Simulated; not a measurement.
# What HF and r²SCAN cost for Ge2H4O

Ge2H4O has 7 atoms, and is taken here as neutral and with spin multiplicity 1. A run at the r²SCAN-D4/def2-SVP level (98 basis functions) finished in 2.9 s, on 1 thread of an Intel Xeon at 2.7 GHz. Every run below took under ten seconds.

Neighbour distances: Ge–Ge 2.87 Å, Ge–O 2.00 to 2.06 Å, Ge–H 1.63 to 1.86 Å, O–H 0.96 Å. Single points, computed with an electronic-structure code. Hardware for each run: 1 thread of an Intel Xeon at 2.7 GHz.

| Method | Basis | Energy (hartree) | HOMO–LUMO gap (eV) | Wall time | Notes |
| --- | --- | --- | --- | --- | --- |
| r²SCAN-D4 | def2-SVP (98 functions) | −4230.98402 | 3.64 | 2.9 s | no search from other starts |
| HF | STO-3G (45 functions) | −4179.57600 | – | 0.73 s |  |

No cost ratio is given, since the runs differ in settings.

The r²SCAN-D4/def2-SVP run was launched with `dft run input.yaml --threads 1 --pin off --max-ram 2610MiB --events-out events.jsonl --progress --plain --runs-dir runs`.

Each time is the wall time of a single run on a host shared with other jobs, which makes it rough. The times of the program are those of a development build of December 2026. Unless noted, its times include a search for a lower state from other starts. Results belong to these settings; their convergence is not shown here.
